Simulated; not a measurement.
# What PBEsol and HSE06 cost for Si48C47Sb

The system is a supercell of composition Si48C47Sb with a charge of −1 per cell. A run at the HSE06 level (96 atoms, 1×1×1 shifted k mesh) needed 17 s, on one NVIDIA GB200 GPU and 8 threads of an Arm Neoverse V2. Every run below took under a minute.

Cell: 96 atoms, edges of 9.234, 10.663 and 10.076 Å, angles of 90°, 10.33 Å³ per atom. Single point with forces, populations and analysis of states, run with an electronic-structure code. Settings: plane waves to 420 eV with PAW; a 1×1×1 shifted k mesh; no spin polarisation; symmetry off. HSE06 took 17 s on one NVIDIA GB200 GPU and 8 threads of an Arm Neoverse V2. Result: largest force 0.220 eV/Å.

At one k point in this cell, the results of HSE06 may be off.

Starting cell: 96 atoms, edges of 9.234, 10.663 and 10.076 Å, angles of 90°, 10.33 Å³ per atom. Its atoms' positions may differ from those above. Relaxation of the atoms, run with an electronic-structure code. Further output: populations. Settings: plane waves to 420 eV with PAW; a 1×1×1 shifted k mesh; no spin polarisation; symmetry off. PBEsol took 6.3 s on one NVIDIA GB200 GPU and 8 threads of an Arm Neoverse V2. Result: gap 0.19 eV.

The HSE06 run was launched with `dft run in.yaml --threads 8 --pin off --max-ram 118750MiB --runs-dir r --events-out ev --progress --plain --backend cuda --devices 0, --max-vram 170GiB`.

Times are wall-clock times, each measured once on a shared host, where other jobs can slow it. Other jobs may have used the GPU too. The times of the program are those of a development build of December 2026. Gaps lie between the cell's highest filled and lowest empty level on the k mesh. Results belong to these settings; their convergence is not shown here.
